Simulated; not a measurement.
C6H4F2 at 3 levels of theory: results, times and hardware

C6H4F2 (SMILES Fc1cccc(F)c1) has 12 atoms, and is taken here as neutral and with spin multiplicity 3, which need not be its ground state. A run at the B3LYP/6-31G* level (128 basis functions) finished in 46 s, on 1 thread of an Arm Neoverse V2. Every run below took under a minute.

Neighbour distances: C–F 1.34 Å, C–C 1.38 to 1.39 Å, C–H 1.08 Å. Single points, computed with an electronic-structure code. Settings: unrestricted. Each one ran with 1 thread of an Arm Neoverse V2.

Method  Basis                   Energy (hartree)  Wall time
HF      3-21G (80 functions)    −425.92718        11 s
B3LYP   6-31G* (128 functions)  −430.54934        46 s

No ratio is drawn from the two times, since the runs differ in settings. ⟨S²⟩ of the unrestricted determinant reaches 2.34, against 2.00 for a pure spin state.

Neighbour distances: C–F 1.34 Å, C–C 1.38 to 1.39 Å, C–H 1.08 Å. Single point with forces, computed with an electronic-structure code. Settings: pcseg-2 (296 functions); unrestricted. r²SCAN-D3(BJ) took 9.1 s on one NVIDIA H100 GPU and 2 threads of an AMD EPYC 7R13 (Zen 3). Result: energy −430.52444 hartree, dipole 1.13 D.

The B3LYP/6-31G* run was launched with:
    dft run job.yaml --threads 1 --pin off --max-ram 3480MiB --events-out events.jsonl --progress --plain --runs-dir runs

Each time is the wall time of a single run on a shared host, where other jobs can slow it. Other jobs may have used the GPU too. The times of the program are those of a development build of December 2026. Unless noted, its times include a search for a lower state from other starts. The results hold for the settings shown, and need not be converged.
